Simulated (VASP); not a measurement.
# How long does r²SCAN take for PdInGaSe2?

The system is a crystal of composition PdInGaSe2. A run at the r²SCAN level (5 atoms, 8×8×8 k mesh) took 19 min in VASP, with 1 MPI rank on an AMD EPYC (Zen 5).

Cell: 5 atoms, space group Immm, edges of 5.522 Å, angles of 126.6°, 118.3° and 85.9°, 22.69 Å³ per atom. Single points with forces and stress, computed with VASP 6.6.1. Settings: an 8×8×8 k mesh; no spin polarisation.
- PBE (plane waves to 500 eV with PAW (Ga_d, In_d, Pd, Se)): 3.7 min with 1 MPI rank on an Intel Xeon; no gap, pressure 0.1 GPa, largest force 0.003 eV/Å
- r²SCAN (plane waves to 550 eV with PAW (Ga_d, In_d, Pd, Se); also fields on a grid): 19 min with 1 MPI rank on an AMD EPYC (Zen 5); no gap, pressure −1.9 GPa, largest force 0.112 eV/Å

No cost ratio is given, since the runs differ in hardware and settings. The time of r²SCAN includes a first step with PBE, which took 4.2 min.

Each step of the r²SCAN run was launched with `mpirun -np 1 vasp_std > vasp.out`.

Each time is the wall time of a single run on a host shared with other jobs, which makes it rough. The results hold for the settings shown, and need not be converged.
